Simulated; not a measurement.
# Timings for CH7Al2N: HF and r²SCAN

CH7Al2N has 11 atoms, and is taken here as neutral and with spin multiplicity 1. A run at the r²SCAN-D4/def2-SVP level (99 basis functions) took 1.7 s, on 2 threads of an Arm Neoverse V2. Every run below took under ten seconds.

Neighbour distances: Al–N 1.91 Å, Al–C 2.07 Å, C–N 1.17 Å, Al–H 1.54 to 1.82 Å. No bond of normal length joins CH5Al2N, H and H, which come within 0.87 Å. Single points, run with an electronic-structure code. Hardware for each run: 2 threads of an Arm Neoverse V2.
- r²SCAN-D4 (def2-SVP, 99 functions; no search from other starts): 1.7 s; energy −581.51363 hartree
- HF (STO-3G, 35 functions): 0.12 s; energy −573.15060 hartree

No cost ratio is given, since the runs differ in settings.

The r²SCAN-D4/def2-SVP run was launched with `dft run input.yaml --threads 2 --pin off --max-ram 4350MiB --events-out events.jsonl --progress --plain --runs-dir runs`.

Each time is the wall time of a single run on a host shared with other jobs, which makes it rough. The times of the program are those of a development build of December 2026. Unless noted, its times include a search for a lower state from other starts. The results hold for the settings shown, and need not be converged.
